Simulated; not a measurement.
# Timings for BSnH4OCl: HF and r²SCAN

BSnH4OCl has 8 atoms, and is taken here as neutral and with spin multiplicity 1. A run at the r²SCAN-D4/def2-SVP level (92 basis functions) took 4.5 s, on 1 thread of an Intel Xeon at 2.5 GHz (Skylake/Cascade Lake).

Neighbour distances include: Sn–Cl 2.80 Å, Sn–O 2.05 Å, B–Cl 1.67 Å, Sn–H 1.92 Å. Single points, computed with an electronic-structure code. Each run used 1 thread of an Intel Xeon at 2.5 GHz (Skylake/Cascade Lake).

| Method | Basis | Energy (hartree) | HOMO–LUMO gap (eV) | Wall time | Notes |
| --- | --- | --- | --- | --- | --- |
| r²SCAN-D4 | def2-SVP (92 functions) | −776.74304 | 2.78 | 4.5 s | no search from other starts; core potential |
| HF | STO-3G (50 functions) | −6518.34830 | – | 2.4 s |  |

No ratio is drawn from the two times, since the runs differ in settings.

The r²SCAN-D4/def2-SVP run was launched with `dft run input.yaml --threads 1 --pin off --max-ram 2610MiB --events-out events.jsonl --progress --plain --runs-dir runs`.

Times are wall-clock times, each measured once on a host shared with other jobs, which makes it rough. The times of the program are those of a development build of December 2026. Unless noted, its times include a search for a lower state from other starts. Results belong to these settings; their convergence is not shown here.
